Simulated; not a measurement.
# What PBE and CCSD(T) cost for GeHS

GeHS has 3 atoms, and is taken here as neutral and with spin multiplicity 4, which need not be its ground state. A run at the CCSD(T)/def2-QZVPP level (189 basis functions) took 7.5 min, on 1 thread of an Arm Neoverse V2. Every run below took under ten minutes.

Neighbour distances: Ge–S 2.21 Å, S–H 1.35 Å. Single points, run with an electronic-structure code.

| Method | Basis | Energy (hartree) | Correlation energy (hartree) | Wall time | Hardware | Notes |
| --- | --- | --- | --- | --- | --- | --- |
| BLYP | def2-QZVPP (189 functions) | −2475.80831 | – | 12 s | 1 thread, Arm Neoverse V2 | unrestricted |
| PBE | def2-QZVPP (189 functions) | −2475.26544 | – | 11 s | 1 thread, Arm Neoverse V2 | unrestricted |
| B97M-V | def2-QZVPP (189 functions) | −2475.24323 | – | 47 s | 1 thread, Arm Neoverse V2 | unrestricted |
| r²SCAN | def2-QZVPP (189 functions) | −2475.71239 | – | 29 s | 1 thread, Arm Neoverse V2 | unrestricted |
| HF | def2-QZVPP (189 functions) | −2473.47148 | – | 15 s | 1 thread, Arm Neoverse V2 | unrestricted |
| B3LYP | def2-QZVPP (189 functions) | −2475.81005 | – | 11 s | 1 thread, Arm Neoverse V2 | unrestricted |
| PBE0 | def2-QZVPP (189 functions) | −2475.34750 | – | 11 s | 1 thread, Arm Neoverse V2 | unrestricted |
| ωB97M-V | def2-QZVPP (189 functions) | −2475.60316 | – | 34 s | 1 thread, Arm Neoverse V2 | unrestricted |
| B2PLYP | def2-QZVPP (189 functions) | −2475.20891 | – | 18 s | 1 thread, Arm Neoverse V2 | 19 frozen orbitals; unrestricted |
| CCSD(T) | def2-TZVPP (104 functions) | −2473.68540 | −0.27153 | 7.0 s | 1 × NVIDIA H100 + 2 threads, AMD EPYC 7R13 (Zen 3) | 19 frozen orbitals; restricted open-shell |
| CCSD(T) | def2-QZVPP (189 functions) | −2473.75738 | −0.29009 | 7.5 min | 1 thread, Arm Neoverse V2 | 19 frozen orbitals; restricted open-shell |

No ratio to PBE/def2-QZVPP is drawn for the higher levels, because of different hardware or settings or searches for a lower state.

The CCSD(T)/def2-QZVPP run was launched with `dft run in.yaml --threads 1 --pin off --events-out ev --progress --plain --max-ram 2393MiB`.

Each time is the wall time of a single run on a host shared with other jobs, which makes it rough. Other jobs may have used the GPU too. The program was a development build of December 2026, and later builds may differ in speed. Unless noted, its times include a search for a lower state from other starts. The results hold for the settings shown, and need not be converged.
